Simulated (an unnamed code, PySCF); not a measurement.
# CH6Al at 7 levels of theory: results, times and hardware

CH6Al has 8 atoms, and is taken here as neutral and with spin multiplicity 2. A run at the CCSD(T)/def2-TZVPPD level (187 basis functions) took 3.9 min in the unnamed code, on 4 threads of an Arm Neoverse V1, building on an earlier run.

Neighbour distances: Al–C 2.03 Å, Al–H 1.64 Å, C–H 1.10 Å. Single points, run with the unnamed code. Settings: unrestricted; no search from other starts; started from an earlier run. Each run used 4 threads of an Arm Neoverse V1.

| Method | Basis | Energy (hartree) | Correlation energy (hartree) | Wall time | Notes |
| --- | --- | --- | --- | --- | --- |
| PBE-D4 | def2-TZVPD (134 functions) | −283.83942 | – | 1.4 s |  |
| r²SCAN-D4 | def2-TZVPD (134 functions) | −283.98420 | – | 2.8 s |  |
| PBE0-D4 | def2-TZVPD (134 functions) | −283.86364 | – | 1.6 s |  |
| CCSD(T) | def2-TZVPPD (187 functions) | −283.49490 | −0.31980 | 3.9 min | 6 frozen orbitals |

No ratio to PBE-D4/def2-TZVPD is drawn for r²SCAN-D4/def2-TZVPD, PBE0-D4/def2-TZVPD or CCSD(T)/def2-TZVPPD, because of different settings or a start from an earlier run.

Another geometry was used too. Neighbour distances: Al–C 2.03 Å, Al–H 1.66 Å, C–H 1.11 Å. Single points, run with PySCF 2.14.0 (with in-house routines). Settings: ma-def2-TZVP (112 functions); unrestricted. Each run used 1 thread of an AMD EPYC 7R43 (Zen 3).

| Method | Energy (hartree) | Correlation energy (hartree) | Dipole (D) | Notes |
| --- | --- | --- | --- | --- |
| HF | −283.15278 | – | 2.08 | density fitting |
| B3LYP-D3(BJ) | −284.07357 | – | 3.99 | density fitting |
| MP2 | −283.41773 | −0.26495 | – | 6 frozen orbitals |
| CCSD(T) | −283.47096 | −0.31817 | – | 6 frozen orbitals |

MP2 gives 83 % of the correlation energy of CCSD(T).

The CCSD(T)/def2-TZVPPD run was launched with `dft run in.yaml --threads 4 --pin off --events-out ev --progress --plain --max-ram 3916MiB`.

Times are wall-clock times, each measured once on a shared host, where other jobs can slow it. The unnamed code was a development build of December 2026, and later builds may differ in speed. The results hold for the settings shown, and need not be converged.
